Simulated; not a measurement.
# Timings for C6H9FSi: r²SCAN, CCSD(T) and more

C6H9FSi (SMILES C=C1C[SiH](F)C12CC2) has 17 atoms, and is taken here as neutral and with spin multiplicity 1. A run at the CCSD(T)/def2-SVP level (161 basis functions) took 40 s, on 4 threads of an Arm Neoverse V2.

Neighbour distances include: Si–F 1.63 Å, Si–C 1.87 to 1.89 Å, C–C 1.34 to 1.53 Å, Si–H 1.49 Å. Single points, run with an electronic-structure code. Each one ran with 4 threads of an Arm Neoverse V2.
- MP2 (def2-TZVPP, 385 functions; 12 frozen orbitals): 9.9 s; energy −622.30695 hartree, correlation energy −1.35263 hartree
- CCSD(T) (def2-SVP, 161 functions; 12 frozen orbitals): 40 s; energy −621.66380 hartree, correlation energy −1.19547 hartree

No ratio is drawn from the two times, since the runs differ in settings.

Another geometry was used too. Neighbour distances include: Si–F 1.62 Å, Si–C 1.89 to 1.91 Å, C–C 1.32 to 1.52 Å, Si–H 1.45 Å. Single point, computed with an electronic-structure code. Settings: def2-SVP (161 functions); no search from other starts. r²SCAN-D4 took 2.2 s on 4 threads of an Arm Neoverse V2. Result: energy −622.83104 hartree.

The CCSD(T)/def2-SVP run was launched with `dft run input.yaml --threads 4 --pin off --max-ram 7830MiB --events-out events.jsonl --progress --plain --runs-dir runs`.

Each time is the wall time of a single run on a host shared with other jobs, which makes it rough. The program was a development build of December 2026, and later builds may differ in speed. Unless noted, its times include a search for a lower state from other starts. Results belong to these settings; their convergence is not shown here.
